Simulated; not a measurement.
Nb4N4: results and run times by method

Nb4N4 has 8 atoms, and is taken here as neutral and with spin multiplicity 5, which need not be its ground state. A run at the MP2/def2-TZVP level (284 basis functions) needed 30 s, on 4 threads of an Arm Neoverse V2, building on an earlier run. Every run below took under a minute.

Neighbour distances: Nb–Nb 2.57 to 2.89 Å, Nb–N 1.83 to 2.09 Å, N–N 1.32 Å. Single points, run with an electronic-structure code. Settings: unrestricted; no search from other starts. Each run used 4 threads of an Arm Neoverse V2.

Method     Basis                      Energy (hartree)  Correlation energy (hartree)  Wall time  Notes
LDA        def2-TZVP (284 functions)  −444.98365        –                             8.0 s      core potential; started from an earlier run
PBE-D4     def2-TZVP (284 functions)  −446.98444        –                             15 s       core potential; started from an earlier run
r²SCAN-D4  def2-TZVP (284 functions)  −447.10150        –                             36 s       core potential; started from an earlier run
HF         STO-3G (128 functions)     −15079.13585      –                             24 s
PBE0-D4    def2-TZVP (284 functions)  −446.77127        –                             34 s       core potential; started from an earlier run
B2PLYP     def2-TZVP (284 functions)  −446.53289        –                             44 s       4 frozen orbitals; core potential; started from an earlier run
MP2        def2-TZVP (284 functions)  −445.67210        −2.38240                      30 s       4 frozen orbitals; core potential; started from an earlier run

No ratio to PBE-D4/def2-TZVP is drawn for the higher levels, because of a start from an earlier run. ⟨S²⟩ of the unrestricted determinant reaches 7.91, against 6.00 for a pure spin state.

The MP2/def2-TZVP run was launched with:
    dft run in.yaml --threads 4 --pin off --events-out ev --progress --plain --max-ram 4787MiB

Times are wall-clock times, each measured once on a shared host, where other jobs can slow it. The times of the program are those of a development build of December 2026. The results hold for the settings shown, and need not be converged.
